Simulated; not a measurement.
# CH5B3 at 2 levels of theory: results, times and hardware

CH5B3 (SMILES B[B+][B]C) has 9 atoms, and is taken here with a charge of +1 and with spin multiplicity 2. A run at the r²SCAN-D4/def2-SVP level (81 basis functions) took 5.4 s, on 1 thread of an Arm Neoverse N1.

Neighbour distances: B–C 1.48 Å, B–B 1.55 Å, C–H 1.10 Å, B–H 1.17 Å. Single points, computed with an electronic-structure code. Settings: unrestricted. Hardware for each run: 1 thread of an Arm Neoverse N1.
- r²SCAN-D4 (def2-SVP, 81 functions; no search from other starts): 5.4 s; energy −115.06277 hartree
- HF (STO-3G, 25 functions): 0.36 s; energy −113.08887 hartree

No cost ratio is given, since the runs differ in settings.

The r²SCAN-D4/def2-SVP run was launched with `dft run input.yaml --threads 1 --pin off --max-ram 2610MiB --events-out events.jsonl --progress --plain --runs-dir runs`.

Each time is the wall time of a single run on a host shared with other jobs, which makes it rough. The program was a development build of December 2026, and later builds may differ in speed. Unless noted, its times include a search for a lower state from other starts. The results hold for the settings shown, and need not be converged.
